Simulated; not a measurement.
# What HF and r²SCAN cost for CuAlGeH3F

CuAlGeH3F has 7 atoms, and is taken here as neutral and with spin multiplicity 1. A run at the r²SCAN-D4/def2-SVP level (110 basis functions) took 2.3 s, on 2 threads of an Intel Xeon Platinum 8488C (Sapphire Rapids). Every run below took under ten seconds.

Neighbour distances: Al–Ge 2.47 Å, Cu–Al 2.40 Å, Cu–F 1.73 Å, Ge–H 1.71 Å. No bond of normal length joins CuAlGeHF, H and H, which come within 0.82 Å. Single points, computed with an electronic-structure code. Each run used 2 threads of an Intel Xeon Platinum 8488C (Sapphire Rapids).
- r²SCAN-D4 (def2-SVP, 110 functions; no search from other starts): 2.3 s; energy −4060.78119 hartree, HOMO–LUMO gap 0.34 eV
- HF (STO-3G, 53 functions): 5.4 s; energy −4010.64328 hartree

No ratio is drawn from the two times, since the runs differ in settings.

The r²SCAN-D4/def2-SVP run was launched with `dft run input.yaml --threads 2 --pin off --max-ram 4350MiB --events-out events.jsonl --progress --plain --runs-dir runs`.

Times are wall-clock times, each measured once on a host shared with other jobs, which makes it rough. The times of the program are those of a development build of December 2026. Unless noted, its times include a search for a lower state from other starts. Results belong to these settings; their convergence is not shown here.
